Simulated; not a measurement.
# What PBE and r²SCAN cost for Mg2Se2

The system is a sheet of composition Mg2Se2. A run at the r²SCAN level (4 atoms, 6×6×1 k mesh) took 3.6 min, on 1 thread of an Arm Neoverse N1. Every run below took under five minutes.

Cell: 4 atoms, edges of 4.365, 4.365 and 31.413 Å, angles of 90°, 90° and 120°. Single points with forces and stress, run with an electronic-structure code. Settings: no spin polarisation.
- LDA (all-electron LAPW; 7×7×1 mesh): 14 s on 4 threads of an Intel Xeon at 2.5 GHz (Skylake/Cascade Lake); gap 2.90 eV, largest force 0.309 eV/Å
- PBE (all-electron LAPW; 7×7×1 mesh): 15 s on 4 threads of an Intel Xeon at 2.5 GHz (Skylake/Cascade Lake); gap 3.11 eV, largest force 0.009 eV/Å
- r²SCAN (plane waves to 500 eV with PAW; 6×6×1 mesh; also bands on a path, DOS, Bader charges, populations and fields on a grid): 3.6 min on 1 thread of an Arm Neoverse N1; gap 3.80 eV, largest force 0.174 eV/Å

No ratio to PBE is drawn for r²SCAN, since the runs differ in hardware and settings.

The r²SCAN run was launched with `dft run input.yaml --threads 1 --pin off --max-ram 3072MiB --backend cpu --events-out ev --progress --plain --runs-dir out`.

Times are wall-clock times, each measured once on a host shared with other jobs, which makes it rough. The times of the program are those of a development build of December 2026. Gaps are read on the k mesh, which can miss the band edges. The results hold for the settings shown, and need not be converged.
